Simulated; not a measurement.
How long does RPA@PBE take for C2H7NOSi?

C2H7NOSi (SMILES N[Si]1(O)CC1) has 12 atoms, and is taken here as neutral and with spin multiplicity 1. A run at the RPA@PBE/cc-pVQZ level (489 basis functions) needed 20 s, on 4 threads of an Arm Neoverse V2.

Neighbour distances include: Si–O 1.64 Å, Si–N 1.70 Å, Si–C 1.82 Å, C–C 1.60 Å. Single points, run with an electronic-structure code.

Method   Basis                     Energy (hartree)  Correlation energy (hartree)  HOMO–LUMO gap (eV)  Wall time  Hardware                    Notes
PBE      def2-SVP (109 functions)  −499.26385        –                             5.23                12 s       1 thread, Arm Neoverse V1
r²SCAN   def2-SVP (109 functions)  −499.53074        –                             6.14                23 s       1 thread, Arm Neoverse V1
HF       def2-SVP (109 functions)  −497.83530        –                             13.56               6.3 s      1 thread, Arm Neoverse V1
B3LYP    def2-SVP (109 functions)  −499.69094        –                             6.86                14 s       1 thread, Arm Neoverse V1
PBE0     def2-SVP (109 functions)  −499.31511        –                             7.45                14 s       1 thread, Arm Neoverse V1
ωB97X    cc-pVQZ (489 functions)   −499.99661        –                             11.08               16 s       4 threads, Arm Neoverse V2
MP2      def2-SVP (109 functions)  −498.56341        −0.72811                      –                   7.8 s      1 thread, Arm Neoverse V1   9 frozen orbitals
RPA@PBE  cc-pVQZ (489 functions)   −499.75216        −1.59243                      –                   20 s       4 threads, Arm Neoverse V2  9 frozen orbitals
CCSD(T)  def2-SVP (109 functions)  −498.63026        −0.79497                      –                   80 s       1 thread, Arm Neoverse V1   9 frozen orbitals

On like hardware and at like settings, r²SCAN/def2-SVP took about 2.0 times as long as PBE/def2-SVP, PBE0/def2-SVP about 1.2 times and MP2/def2-SVP about 0.67 times. A ratio under one can come from fewer iterations or a quieter host. No ratio to PBE/def2-SVP is drawn for ωB97X/cc-pVQZ, RPA@PBE/cc-pVQZ or CCSD(T)/def2-SVP, since the runs differ in hardware or settings. MP2/def2-SVP gives 92 % of the correlation energy of CCSD(T)/def2-SVP.

The RPA@PBE/cc-pVQZ run was launched with:
    dft run input.yaml --threads 4 --pin off --max-ram 10800MiB --backend cpu --events-out ev --progress --plain --runs-dir out

Times are wall-clock times, each measured once on a shared host, where other jobs can slow it. The program was a development build of December 2026, and later builds may differ in speed. Unless noted, its times include a search for a lower state from other starts. The results hold for the settings shown, and need not be converged.
